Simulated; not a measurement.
Timings for C2H10B2O2: HF and r²SCAN

C2H10B2O2 (SMILES CBO.CBO) has 16 atoms, and is taken here as neutral and with spin multiplicity 1. A run at the r²SCAN-D4/def2-SVP level (134 basis functions) took 2.1 s, on 2 threads of an Arm Neoverse V2. Every run below took under ten seconds.

Neighbour distances include: B–O 1.33 to 1.34 Å, B–C 1.58 to 1.59 Å, O–H 0.96 to 0.97 Å, C–H 1.09 Å. No bond of normal length joins CH5BO and CH5BO, which come within 1.87 Å. Single points, computed with an electronic-structure code. Each one ran with 2 threads of an Arm Neoverse V2.

Method     Basis                     Energy (hartree)  HOMO–LUMO gap (eV)  Wall time  Notes
r²SCAN-D4  def2-SVP (134 functions)  −282.10527        5.96                2.1 s      no search from other starts
HF         STO-3G (40 functions)     −277.17124        –                   0.16 s

No cost ratio is given, since the runs differ in settings.

The r²SCAN-D4/def2-SVP run was launched with:
    dft run input.yaml --threads 2 --pin off --max-ram 6090MiB --events-out events.jsonl --progress --plain --runs-dir runs

Each time is the wall time of a single run on a shared host, where other jobs can slow it. The program was a development build of December 2026, and later builds may differ in speed. Unless noted, its times include a search for a lower state from other starts. The results hold for the settings shown, and need not be converged.
